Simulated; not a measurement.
# How long does CCSD(T) take for C6H7NOS?

C6H7NOS (SMILES C=Cc1ncc(OC)s1) has 16 atoms, and is taken here as neutral and with spin multiplicity 1. A run at the CCSD(T)/def2-SVP level (165 basis functions) took 3.2 min, on 2 threads of an Intel Xeon at 2.5 GHz (Skylake/Cascade Lake).

Neighbour distances include: C–S 1.76 to 1.78 Å, C–O 1.34 to 1.42 Å, C–N 1.31 to 1.36 Å, C–C 1.34 to 1.45 Å. Single points, computed with an electronic-structure code. Each run used 2 threads of an Intel Xeon at 2.5 GHz (Skylake/Cascade Lake).
- MP2 (def2-TZVPP, 388 functions; 13 frozen orbitals): 75 s; energy −759.78488 hartree, correlation energy −1.57233 hartree
- CCSD(T) (def2-SVP, 165 functions; 13 frozen orbitals): 3.2 min; energy −759.04415 hartree, correlation energy −1.38166 hartree

No cost ratio is given, since the runs differ in settings.

Another geometry was used too. Neighbour distances include: C–S 1.74 to 1.78 Å, C–O 1.34 to 1.41 Å, C–N 1.29 to 1.34 Å, C–C 1.33 to 1.43 Å. Single point, run with an electronic-structure code. Settings: def2-SVP (165 functions); no search from other starts. r²SCAN-D4 took 7.2 s on 2 threads of an Intel Xeon at 2.5 GHz (Skylake/Cascade Lake). Result: energy −760.35191 hartree, HOMO–LUMO gap 3.28 eV.

The CCSD(T)/def2-SVP run was launched with `dft run input.yaml --threads 2 --pin off --max-ram 5220MiB --events-out events.jsonl --progress --plain --runs-dir runs`.

Each time is the wall time of a single run on a host shared with other jobs, which makes it rough. The times of the program are those of a development build of December 2026. Unless noted, its times include a search for a lower state from other starts. The results hold for the settings shown, and need not be converged.
